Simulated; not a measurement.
# Timings for C2P: PBE, CCSD(T) and more

C2P has 3 atoms, and is taken here with a charge of −1 and with spin multiplicity 3, which need not be its ground state. A run at the CCSD(T)/def2-QZVPPD level (195 basis functions) finished in 43 s, on 4 threads of an Intel Xeon at 2.5 GHz (Skylake/Cascade Lake). Every run below took under a minute.

Neighbour distances: C–P 1.66 Å, C–C 1.28 Å. Single points, computed with an electronic-structure code. Settings: unrestricted. Hardware for each run: 4 threads of an Intel Xeon at 2.5 GHz (Skylake/Cascade Lake).

| Method | Basis | Energy (hartree) | Correlation energy (hartree) | Wall time | Notes |
| --- | --- | --- | --- | --- | --- |
| LDA | def2-TZVPPD | −415.53465 | – | 2.2 s |  |
| PBE-D4 | def2-TZVPPD | −417.25254 | – | 1.4 s |  |
| r²SCAN-D4 | def2-TZVPPD | −417.43415 | – | 3.1 s |  |
| B3LYP-D4 | def2-TZVPPD | −417.52949 | – | 2.4 s |  |
| PBE0-D4 | def2-SVPD (64 functions) | −417.07623 | – | 0.97 s |  |
| ωB97M-V | def2-TZVPPD | −417.45725 | – | 4.7 s |  |
| B2PLYP | def2-TZVPPD | −417.31427 | – | 3.0 s | 7 frozen orbitals |
| CCSD(T) | def2-TZVPPD | −416.87113 | −0.44401 | 15 s | 7 frozen orbitals |
| CCSD(T) | def2-QZVPPD (195 functions) | −416.90776 | −0.46813 | 43 s | 7 frozen orbitals |

No ratio to PBE-D4/def2-TZVPPD is drawn for the higher levels, because of different settings or searches for a lower state. ⟨S²⟩ of the unrestricted determinant reaches 2.26, against 2.00 for a pure spin state.

The CCSD(T)/def2-QZVPPD run was launched with `dft run input.yaml --threads 4 --pin off --max-ram 10240MiB --backend cpu --events-out ev --progress --plain --runs-dir out`.

Each time is the wall time of a single run on a shared host, where other jobs can slow it. The times of the program are those of a development build of December 2026. Unless noted, its times include a search for a lower state from other starts. Results belong to these settings; their convergence is not shown here.
